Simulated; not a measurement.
# What r²SCAN and CCSD(T) cost for C4H6F3NSi

C4H6F3NSi (SMILES C[Si](C)(C#N)C(F)(F)F) has 15 atoms, and is taken here as neutral and with spin multiplicity 1. A run at the CCSD(T)/def2-SVP level (160 basis functions) needed 3.1 min, on 2 threads of an Intel Xeon at 2.5 GHz (Skylake/Cascade Lake).

Neighbour distances: Si–C 1.86 to 1.93 Å, C–F 1.35 to 1.36 Å, C–N 1.17 Å, C–H 1.10 Å. Single points, computed with an electronic-structure code. Hardware for each run: 2 threads of an Intel Xeon at 2.5 GHz (Skylake/Cascade Lake).
- MP2 (def2-TZVPP, 374 functions; 13 frozen orbitals): 50 s; energy −798.63254 hartree, correlation energy −1.70530 hartree
- CCSD(T) (def2-SVP, 160 functions; 13 frozen orbitals): 3.1 min; energy −797.63586 hartree, correlation energy −1.42961 hartree

No ratio is drawn from the two times, since the runs differ in settings.

Another geometry was used too. Neighbour distances: Si–C 1.87 to 1.96 Å, C–F 1.35 Å, C–N 1.14 Å, C–H 1.09 Å. Single point, computed with an electronic-structure code. Settings: def2-SVP (160 functions); no search from other starts. r²SCAN-D4 took 6.6 s on 2 threads of an Intel Xeon at 2.5 GHz (Skylake/Cascade Lake). Result: energy −799.08293 hartree, HOMO–LUMO gap 6.73 eV.

The CCSD(T)/def2-SVP run was launched with `dft run input.yaml --threads 2 --pin off --max-ram 5220MiB --events-out events.jsonl --progress --plain --runs-dir runs`.

Times are wall-clock times, each measured once on a shared host, where other jobs can slow it. The program was a development build of December 2026, and later builds may differ in speed. Unless noted, its times include a search for a lower state from other starts. Results belong to these settings; their convergence is not shown here.
